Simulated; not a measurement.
# What PBEsol and r²SCAN cost for Mg32Ge3Si13

The system is a periodic cell of composition Mg32Ge3Si13. A run at the r²SCAN level (96 atoms, 1×1×1 shifted k mesh) took 27 s, on one NVIDIA H100 GPU and 11 threads of an AMD EPYC 7R13 (Zen 3).

Cell: 96 atoms, space group P1, edges of 12.664 Å, angles of 90°, 21.16 Å³ per atom. Single point with forces, populations and analysis of states, run with an electronic-structure code. Settings: plane waves to 500 eV with PAW; a 1×1×1 shifted k mesh; no spin polarisation; symmetry off. r²SCAN took 27 s on one NVIDIA H100 GPU and 11 threads of an AMD EPYC 7R13 (Zen 3). Result: gap 0.92 eV, largest force 0.031 eV/Å.

Starting cell: 96 atoms, space group P1, edges of 12.664 Å, angles of 90°, 21.16 Å³ per atom. Its atoms' positions may differ from those above. Relaxation of the atoms and part of the cell, run with an electronic-structure code. Further output: populations. Settings: plane waves to 420 eV with PAW; a 1×1×1 shifted k mesh; no spin polarisation; symmetry off. PBEsol took 31 s on one NVIDIA H100 GPU and 11 threads of an AMD EPYC 7R13 (Zen 3). Result: relaxed volume 21.16 Å³/atom, gap 0.55 eV.

The r²SCAN run was launched with `dft run in.yaml --threads 11 --pin off --max-ram 161500MiB --runs-dir r --events-out ev --progress --plain --backend cuda --devices 0, --max-vram 75GiB`.

Times are wall-clock times, each measured once on a shared host, where other jobs can slow it. Other jobs may have used the GPU too. The program was a development build of December 2026, and later builds may differ in speed. Gaps are read on the k mesh, which can miss the band edges. The results hold for the settings shown, and need not be converged.
